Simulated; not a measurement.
# Timings for LiBH2SeO2: HF and r²SCAN

LiBH2SeO2 has 7 atoms, and is taken here as neutral and with spin multiplicity 1. A run at the r²SCAN-D4/def2-SVP level (93 basis functions) finished in 1.9 s, on 1 thread of an Intel Xeon Platinum 8488C (Sapphire Rapids). Every run below took under ten seconds.

Neighbour distances include: Li–Se 2.35 Å, B–O 1.21 to 1.28 Å, Li–O 1.79 Å, Li–B 2.64 Å. Single points, run with an electronic-structure code. Each run used 1 thread of an Intel Xeon Platinum 8488C (Sapphire Rapids).

| Method | Basis | Energy (hartree) | Wall time | Notes |
| --- | --- | --- | --- | --- |
| r²SCAN-D4 | def2-SVP (93 functions) | −2585.20123 | 1.9 s | no search from other starts |
| HF | STO-3G (40 functions) | −2554.28389 | 0.28 s |  |

No cost ratio is given, since the runs differ in settings.

The r²SCAN-D4/def2-SVP run was launched with `dft run input.yaml --threads 1 --pin off --max-ram 2610MiB --events-out events.jsonl --progress --plain --runs-dir runs`.

Times are wall-clock times, each measured once on a shared host, where other jobs can slow it. The times of the program are those of a development build of December 2026. Unless noted, its times include a search for a lower state from other starts. The results hold for the settings shown, and need not be converged.
